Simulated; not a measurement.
# What PBE0 and CCSD(T) cost for Ga2N2F2

Ga2N2F2 has 6 atoms, and is taken here as neutral and with spin multiplicity 3, which need not be its ground state. A run at the CCSD(T)/def2-SVP level (120 basis functions) finished in 64 s, on 2 threads of an Intel Xeon 6975P-C (Granite Rapids). Every run below took under five minutes.

Neighbour distances: Ga–Ga 3.02 Å, Ga–F 1.86 to 2.19 Å, Ga–N 2.03 Å, N–N 1.17 Å. Single points, computed with an electronic-structure code. Settings: unrestricted. Each one ran with 2 threads of an Intel Xeon 6975P-C (Granite Rapids).
- PBE0 (def2-SVPD, 162 functions; also forces): 11 s; energy −4157.43157 hartree, dipole 1.48 D
- MP2 (def2-TZVPP, 220 functions; 22 frozen orbitals): 28 s; energy −4155.76571 hartree, correlation energy −1.27436 hartree
- CCSD(T) (def2-SVP, 120 functions; 22 frozen orbitals): 64 s; energy −4154.69934 hartree, correlation energy −1.08688 hartree

No ratio to PBE0/def2-SVPD is drawn for MP2/def2-TZVPP or CCSD(T)/def2-SVP, since the runs differ in settings.

The CCSD(T)/def2-SVP run was launched with `dft run input.yaml --threads 2 --pin off --max-ram 4350MiB --events-out events.jsonl --progress --plain --runs-dir runs`.

Each time is the wall time of a single run on a host shared with other jobs, which makes it rough. The program was a development build of December 2026, and later builds may differ in speed. Unless noted, its times include a search for a lower state from other starts. The results hold for the settings shown, and need not be converged.
